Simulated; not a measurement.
# C5H6F2OS at 2 levels of theory: results, times and hardware

C5H6F2OS (SMILES CC1(F)CC(F)=CS1=O) has 15 atoms, and is taken here as neutral and with spin multiplicity 1. A run at the r²SCAN-D4/def2-SVP level (160 basis functions) finished in 2.8 s, on 4 threads of an Arm Neoverse V1. Every run below took under ten seconds.

Neighbour distances include: S–O 1.46 Å, C–S 1.81 to 1.91 Å, C–F 1.34 to 1.38 Å, C–C 1.32 to 1.52 Å. Single points, run with an electronic-structure code. Each run used 4 threads of an Arm Neoverse V1.

| Method | Basis | Energy (hartree) | Wall time | Notes |
| --- | --- | --- | --- | --- |
| r²SCAN-D4 | def2-SVP (160 functions) | −866.42953 | 2.8 s | no search from other starts |
| HF | STO-3G (55 functions) | −853.42816 | 0.30 s |  |

No ratio is drawn from the two times, since the runs differ in settings.

The r²SCAN-D4/def2-SVP run was launched with `dft run input.yaml --threads 4 --pin off --max-ram 7830MiB --events-out events.jsonl --progress --plain --runs-dir runs`.

Each time is the wall time of a single run on a shared host, where other jobs can slow it. The program was a development build of December 2026, and later builds may differ in speed. Unless noted, its times include a search for a lower state from other starts. The results hold for the settings shown, and need not be converged.
